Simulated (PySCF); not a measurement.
Timings for C5H12P2S: ωB97X-D and PBE0

C5H12P2S (SMILES CP1CC[PH](=S)CC1) has 20 atoms, and is taken here as neutral and with spin multiplicity 1. An NMR calculation at the PBE0/pcSseg-1 level (217 basis functions) needed 38 s in PySCF, on 1 thread of an Arm Neoverse V1. Every run below took under a minute.

Neighbour distances include: P–S 1.94 Å, C–P 1.83 to 1.86 Å, C–C 1.53 Å, P–H 1.43 Å. NMR calculations, computed with PySCF 2.14.0 (with in-house routines). Settings: pcSseg-1 (217 functions); density fitting. Each one ran with 1 thread of an Arm Neoverse V1.

Method   Mean C shielding (ppm)  Mean H shielding (ppm)  HOMO–LUMO gap (eV)  Wall time  Notes
PBE0     157.0                   29.20                   7.42                38 s       continuum solvent, methanol
ωB97X-D  156.9                   29.56                   10.42               52 s

No cost ratio is given, since the runs differ in settings.

Times are wall-clock times, each measured once on a host shared with other jobs, which makes it rough. The results hold for the settings shown, and need not be converged.
